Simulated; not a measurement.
# What r²SCAN and HSE06 cost for AgGa31As32

The system is a supercell of composition AgGa31As32 with a charge of +1 per cell. A run at the HSE06 level (64 atoms, 1×1×1 shifted k mesh) finished in 1.9 min, on one NVIDIA H100 GPU and 11 threads of an AMD EPYC 7R13 (Zen 3). Every run below took under five minutes.

Cell: 64 atoms, edges of 11.320 Å, angles of 90°, 22.67 Å³ per atom. Single points with forces, populations and analysis of states, computed with an electronic-structure code. Settings: a 1×1×1 shifted k mesh; spin-polarised; symmetry off. Each one ran with one NVIDIA H100 GPU and 11 threads of an AMD EPYC 7R13 (Zen 3).

| Method | Basis | Gap (eV) | Largest force (eV/Å) | Net moment (μB) | Wall time | Notes |
| --- | --- | --- | --- | --- | --- | --- |
| r²SCAN | PAW, 500 eV | 0.05 | 0.239 | 1.00 | 11 s |  |
| HSE06 | PAW, 420 eV | – | 0.276 | – | 1.9 min | also fields on a grid |

No cost ratio is given, since the runs differ in settings. At one k point in this cell, the results of HSE06 may be off.

The HSE06 run was launched with `dft run in.yaml --threads 11 --pin off --max-ram 102600MiB --runs-dir r --events-out ev --progress --plain --backend cuda --devices 0, --max-vram 75GiB`.

Each time is the wall time of a single run on a host shared with other jobs, which makes it rough. Other jobs may have used the GPU too. The program was a development build of December 2026, and later builds may differ in speed. With spin, its times can include a search for a lower state. Gaps lie between the cell's highest filled and lowest empty level on the k mesh. The results hold for the settings shown, and need not be converged.
